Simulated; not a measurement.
CH9AlOSi2: results and run times by method

CH9AlOSi2 has 14 atoms, and is taken here as neutral and with spin multiplicity 1. A geometry optimisation at the B3LYP-D4/def2-SVP level (127 basis functions) finished in 1.7 min, on 2 threads of an AMD EPYC 9R14 (Zen 4). Every run below took under five minutes.

Neighbour distances at the start include: Al–Si 2.36 to 2.83 Å, Si–O 1.76 Å, Al–O 1.89 Å, Si–C 1.80 Å. Geometry optimisations, computed with an electronic-structure code. Settings: def2-SVP (127 functions).

Method    Energy (hartree)  Dipole (D)  Wall time  Hardware
PBE-D4    −939.30605        0.98        15 s       4 threads, Intel Xeon Platinum 8488C (Sapphire Rapids)
B3LYP-D4  −939.98075        0.62        1.7 min    2 threads, AMD EPYC 9R14 (Zen 4)

No cost ratio is given, since the runs differ in hardware and settings.

The B3LYP-D4 run was launched with:
    dft run input.yaml --threads 2 --pin off --max-ram 3072MiB --backend cpu --events-out ev --progress --plain --runs-dir out

Times are wall-clock times, each measured once on a host shared with other jobs, which makes it rough. The times of the program are those of a development build of December 2026. Unless noted, its times include a search for a lower state from other starts. Results belong to these settings; their convergence is not shown here.
